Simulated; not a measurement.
# The cost of calculations on SmAl3

The system is a crystal of composition SmAl3. A run at the r²SCAN level (8 atoms, 6×6×7 k mesh) finished in 6.9 min, on 2 threads of an Intel Xeon Platinum 8375C (Ice Lake). Every run below took under ten minutes.

Cell: 8 atoms, space group P6_3/mmc, edges of 6.411, 6.411 and 4.593 Å, angles of 90°, 90° and 120°, 20.44 Å³ per atom. Single points with forces and stress, run with an electronic-structure code.
- PBE (plane waves to 690 eV with PAW (another set); 3×3×4 mesh; no spin polarisation): 6.6 s on 1 thread of an Intel Xeon Platinum 8259CL (Cascade Lake); no gap, pressure 0.4 GPa, largest force 0.425 eV/Å
- PBEsol (plane waves to 420 eV with PAW (an earlier set); 6×6×7 mesh; spin-polarised; also populations and field gradients): 49 s on 2 threads of an Intel Xeon Platinum 8375C (Ice Lake); no gap, pressure 0.2 GPa, net moment 11.37 μB
- r²SCAN (plane waves to 500 eV with PAW (an earlier set); 6×6×7 mesh; spin-polarised; also populations, fields on a grid and field gradients): 6.9 min on 2 threads of an Intel Xeon Platinum 8375C (Ice Lake); no gap, pressure 1.5 GPa, net moment 11.07 μB

No ratio to PBE is drawn for r²SCAN, since the runs differ in hardware and settings.

The r²SCAN run was launched with `dft run input.yaml --threads 2 --pin off --max-ram 5120MiB --backend cpu --events-out ev --progress --plain --runs-dir out`.

Times are wall-clock times, each measured once on a host shared with other jobs, which makes it rough. The program was a development build of December 2026, and later builds may differ in speed. With spin, its times can include a search for a lower state. Some runs may not have reached the lowest state. The results hold for the settings shown, and need not be converged.
